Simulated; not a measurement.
GaBr2Cl: results and run times by method

GaBr2Cl (SMILES [Cl][Ga]([Br])[Br]) has 4 atoms, and is taken here as neutral and with spin multiplicity 1. A run at the CCSD(T)/def2-TZVPP level (186 basis functions) needed 6.5 s, on one NVIDIA H100 GPU and 2 threads of an AMD EPYC 7R13 (Zen 3).

Neighbour distances: Ga–Br 2.26 Å, Ga–Cl 2.12 Å. Single points, computed with an electronic-structure code.

Method        Basis                       Energy (hartree)  Correlation energy (hartree)  HOMO–LUMO gap (eV)  Dipole (D)  Wall time  Hardware                                            Notes
LDA           def2-TZVPP (186 functions)  −7521.93066       –                             4.34                –           1.3 s      2 threads, AMD EPYC 7R13 (Zen 3)
BLYP-D4       def2-TZVPP (186 functions)  −7533.68008       –                             4.36                –           2.1 s      2 threads, AMD EPYC 7R13 (Zen 3)
B97M-V        def2-TZVPP (186 functions)  −7532.13959       –                             5.18                –           8.0 s      2 threads, AMD EPYC 7R13 (Zen 3)
r²SCAN-D4     def2-TZVPP (186 functions)  −7533.48822       –                             5.09                0.30        6.0 s      2 threads, AMD EPYC 7R13 (Zen 3)                    also forces
CAM-B3LYP-D4  def2-TZVPP (186 functions)  −7533.94125       –                             8.96                –           5.5 s      2 threads, AMD EPYC 7R13 (Zen 3)
HSE06-D4      def2-TZVPP (186 functions)  −7532.56336       –                             5.94                –           5.5 s      2 threads, AMD EPYC 7R13 (Zen 3)
PBE0-D4       def2-TZVPP (186 functions)  −7532.56221       –                             6.70                –           4.9 s      2 threads, AMD EPYC 7R13 (Zen 3)
B2PLYP        def2-TZVPP (186 functions)  −7532.29645       –                             –                   –           7.5 s      2 threads, AMD EPYC 7R13 (Zen 3)                    32 frozen orbitals
MP2           def2-QZVPP (337 functions)  −7529.78014       −1.84501                      –                   –           4.0 s      1 × NVIDIA H100 + 2 threads, AMD EPYC 7R13 (Zen 3)  32 frozen orbitals
RPA@PBE       def2-TZVPP (186 functions)  −7529.12804       −1.41641                      –                   –           5.5 s      2 threads, AMD EPYC 7R13 (Zen 3)                    32 frozen orbitals
CCSD(T)       def2-TZVPP (186 functions)  −7528.78065       −0.99617                      –                   –           6.5 s      1 × NVIDIA H100 + 2 threads, AMD EPYC 7R13 (Zen 3)  32 frozen orbitals

At the same numerical settings on the same kind of machine, B97M-V/def2-TZVPP took about 6.1 times as long as LDA/def2-TZVPP, PBE0-D4/def2-TZVPP about 3.8 times and B2PLYP/def2-TZVPP about 5.7 times. No ratio to LDA/def2-TZVPP is drawn for some of the others, because of different hardware or settings or possibly different loads on the hosts.

The CCSD(T)/def2-TZVPP run was launched with:
    dft run in.yaml --threads 2 --pin off --events-out ev --progress --plain --max-ram 22528MiB --backend cuda --devices 0, --max-vram 18GiB

Each time is the wall time of a single run on a host shared with other jobs, which makes it rough. Other jobs may have used the GPU too. The program was a development build of December 2026, and later builds may differ in speed. Unless noted, its times include a search for a lower state from other starts. Results belong to these settings; their convergence is not shown here.
